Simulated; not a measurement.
# What PBE and PBE0 cost for WSe2

WSe2 has 3 atoms, and is taken here with a charge of +1 and with spin multiplicity 2. A run at the PBE0-D4/def2-TZVP level (136 basis functions) needed 1.9 s, on 4 threads of an AMD EPYC 9R45 (Zen 5), building on an earlier run. Every run below took under ten seconds.

Neighbour distances: W–Se 2.24 Å. Single points, run with an electronic-structure code. Settings: def2-TZVP (136 functions); unrestricted; no search from other starts; core potential; started from an earlier run. Hardware for each run: 4 threads of an AMD EPYC 9R45 (Zen 5).

| Method | Energy (hartree) | Wall time |
| --- | --- | --- |
| PBE-D4 | −4869.28564 | 1.1 s |
| r²SCAN-D4 | −4869.96213 | 2.1 s |
| PBE0-D4 | −4869.36397 | 1.9 s |

No ratio to PBE-D4 is drawn for r²SCAN-D4 or PBE0-D4, because of a start from an earlier run. ⟨S²⟩ of the unrestricted determinant reaches 0.99, against 0.75 for a pure spin state.

The PBE0-D4 run was launched with `dft run in.yaml --threads 4 --pin off --events-out ev --progress --plain --max-ram 3916MiB`.

Each time is the wall time of a single run on a shared host, where other jobs can slow it. The program was a development build of December 2026, and later builds may differ in speed. The results hold for the settings shown, and need not be converged.
